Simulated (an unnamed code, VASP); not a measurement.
MoRu at 2 levels of theory: results, times and hardware

The system is a crystal of composition MoRu. A relaxation of cell and atoms at the r²SCAN level (2 atoms, 14×14×14 k mesh) finished in 58 s in the unnamed code, on 1 thread of an Intel Xeon Platinum 8259CL (Cascade Lake).

Starting cell: 2 atoms, space group Pm-3m, edges of 3.088 Å, angles of 90°, 14.73 Å³ per atom. Relaxation of cell and atoms, run with the unnamed code. Further output: fields on a grid. Settings: plane waves to 500 eV with PAW; a 14×14×14 k mesh; no spin polarisation. r²SCAN took 58 s on 1 thread of an Intel Xeon Platinum 8259CL (Cascade Lake). Result: relaxed volume 14.78 Å³/atom, no gap.

Starting cell: 2 atoms, space group Pm-3m, edges of 2.978 Å, angles of 90°, 13.21 Å³ per atom. Relaxation of cell and atoms, computed with VASP 6.6.1. Settings: plane waves to 600 eV with PAW (Mo_sv, Ru_pv); a 6×6×6 k mesh; no spin polarisation; PBEsol. Result: relaxed volume 14.60 Å³/atom, no gap.

A busy host probably lengthened the run of PBEsol.

The r²SCAN run was launched with:
    dft run input.yaml --threads 1 --pin off --max-ram 2560MiB --backend cpu --events-out ev --progress --plain --runs-dir out

Times are wall-clock times, each measured once on a host shared with other jobs, which makes it rough. The times of the unnamed code are those of a development build of December 2026. The results hold for the settings shown, and need not be converged.
